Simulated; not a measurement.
# NbAl11N12 at 2 levels of theory: results, times and hardware

The system is a supercell of composition NbAl11N12. A run at the HSE06 level (24 atoms, 1×1×1 shifted k mesh) finished in 4.5 s, on one NVIDIA H100 GPU and 4 threads of an AMD EPYC 7R13 (Zen 3). Every run below took under ten seconds.

Cell: 24 atoms, edges of 6.191, 6.191 and 9.287 Å, angles of 60°, 10.49 Å³ per atom. Single points with forces, populations and analysis of states, computed with an electronic-structure code. Settings: a 1×1×1 shifted k mesh; no spin polarisation; symmetry off.

| Method | Basis | Gap (eV) | Largest force (eV/Å) | Wall time | Hardware |
| --- | --- | --- | --- | --- | --- |
| r²SCAN | PAW, 500 eV | 1.14 | 0.588 | 5.6 s | 4 threads, AMD EPYC 7R13 (Zen 3) |
| HSE06 | PAW, 420 eV | 1.85 | 0.564 | 4.5 s | 1 × NVIDIA H100 + 4 threads, AMD EPYC 7R13 (Zen 3) |

No ratio is drawn from the two times, since the runs differ in hardware and settings. At one k point in this cell, the results of HSE06 may be off. The forces show that the atoms are well away from equilibrium.

The HSE06 run was launched with `dft run in.yaml --threads 4 --pin off --max-ram 42750MiB --runs-dir r --events-out ev --progress --plain --backend cuda --devices 0, --max-vram 37GiB`.

Each time is the wall time of a single run on a shared host, where other jobs can slow it. Other jobs may have used the GPU too. The program was a development build of December 2026, and later builds may differ in speed. Gaps lie between the cell's highest filled and lowest empty level on the k mesh. The 1×1×1 mesh is coarse, and a denser one would cost more. Results belong to these settings; their convergence is not shown here.
